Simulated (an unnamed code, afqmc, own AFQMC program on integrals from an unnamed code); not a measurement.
# How long does CCSD(T) take for AlGeH3?

AlGeH3 has 5 atoms, and is taken here as neutral and with spin multiplicity 1. A run at the CCSD(T)/def2-TZVPP level (132 basis functions) took 4.7 s in the unnamed code, on 1 thread of an Arm Neoverse V1.

Neighbour distances: Al–Ge 2.32 Å, Ge–H 1.72 Å, Al–H 1.59 to 1.88 Å. The geometry need not be a minimum. Single points, run with the unnamed code.

| Method | Basis | Energy (hartree) | Correlation energy (hartree) | Wall time | Hardware | Notes |
| --- | --- | --- | --- | --- | --- | --- |
| PBE | def2-TZVP (103 functions) | −2320.74577 | – | 2.3 s | 1 thread, AMD EPYC 7R13 (Zen 3) | unrestricted |
| r²SCAN | def2-TZVP (103 functions) | −2321.15971 | – | 6.0 s | 1 thread, AMD EPYC 7R13 (Zen 3) | unrestricted |
| HF | cc-pVDZ (60 functions) | −2318.93793 | – | 1.1 s | 1 thread, Intel Xeon 6975P-C (Granite Rapids) | unrestricted |
| B3LYP | def2-TZVP (103 functions) | −2321.27238 | – | 3.4 s | 1 thread, AMD EPYC 7R13 (Zen 3) | unrestricted |
| PBE0 | def2-TZVP (103 functions) | −2320.81878 | – | 3.5 s | 1 thread, AMD EPYC 7R13 (Zen 3) | unrestricted |
| ωB97M-V | def2-TZVP (103 functions) | −2321.05250 | – | 13 s | 1 thread, AMD EPYC 7R13 (Zen 3) | unrestricted |
| B2PLYP | def2-TZVP (103 functions) | −2320.65776 | – | 6.0 s | 1 thread, AMD EPYC 7R13 (Zen 3) | 19 frozen orbitals; unrestricted |
| MP2 | def2-QZVPP (249 functions) | −2319.23922 | −0.21143 | 14 s | 1 thread, Arm Neoverse V1 | 19 frozen orbitals |
| CCSD(T) | def2-TZVPP (132 functions) | −2319.22065 | −0.24147 | 4.7 s | 1 thread, Arm Neoverse V1 | 19 frozen orbitals |
| CCSDT(Q) | cc-pVDZ (60 functions) | −2319.14573 | −0.20780 | 6.0 s | 1 thread, Intel Xeon 6975P-C (Granite Rapids) | 19 frozen orbitals |

No ratio to PBE/def2-TZVP is drawn for the higher levels, because of different hardware or settings or searches for a lower state.

The geometry is the same as above. Single point, run with afqmc (an in-house AFQMC program). Settings: cc-pVDZ (60 functions); 10 correlated electrons; integrals made beforehand. AFQMC/HF (phaseless, with the HF trial state; statistical error 2.42 millihartree) result: energy −2319.14854 hartree.

The CCSD(T)/def2-TZVPP run was launched with `dft run in.yaml --threads 1 --pin off --events-out ev --progress --plain --max-ram 1843MiB`.

Each time is the wall time of a single run on a shared host, where other jobs can slow it. The unnamed code was a development build of December 2026, and later builds may differ in speed. Unless noted, its times include a search for a lower state from other starts. The results hold for the settings shown, and need not be converged.
